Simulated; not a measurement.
# C27H18N2Te6: results and run times by method

C27H18N2Te6 (SMILES CN(C)c1ccc(-c2ccc(-c3ccc(-c4ccc(-c5ccc(-c6ccc(C#N)[te]6)[te]5)[te]4)[te]3)[te]2)[te]1) has 53 atoms, and is taken here as neutral and with spin multiplicity 3, which need not be its ground state. A run at the PBE0-D4/def2-SVP level (652 basis functions) finished in 20 s, on one NVIDIA H100 GPU and 2 threads of an AMD EPYC 7R13 (Zen 3).

Neighbour distances: C–Te 2.10 to 2.12 Å, C–N 1.17 to 1.45 Å, C–C 1.39 to 1.43 Å, C–H 1.09 to 1.11 Å. Single points, computed with an electronic-structure code. Settings: def2-SVP (652 functions); unrestricted; no search from other starts; density fitting; core potential. Each one ran with one NVIDIA H100 GPU and 2 threads of an AMD EPYC 7R13 (Zen 3).

| Method | Energy (hartree) | Wall time | Notes |
| --- | --- | --- | --- |
| PBE-D4 | −2754.96539 | 13 s | started from an earlier run |
| PBE0-D4 | −2755.10078 | 20 s |  |

No ratio is drawn from the two times, since the runs differ in settings.

The PBE0-D4 run was launched with `dft run in.yaml --threads 2 --pin off --events-out ev --progress --plain --max-ram 32768MiB --backend cuda --devices 0, --max-vram 18GiB`.

Each time is the wall time of a single run on a host shared with other jobs, which makes it rough. Other jobs may have used the GPU too. The program was a development build of December 2026, and later builds may differ in speed. Results belong to these settings; their convergence is not shown here.
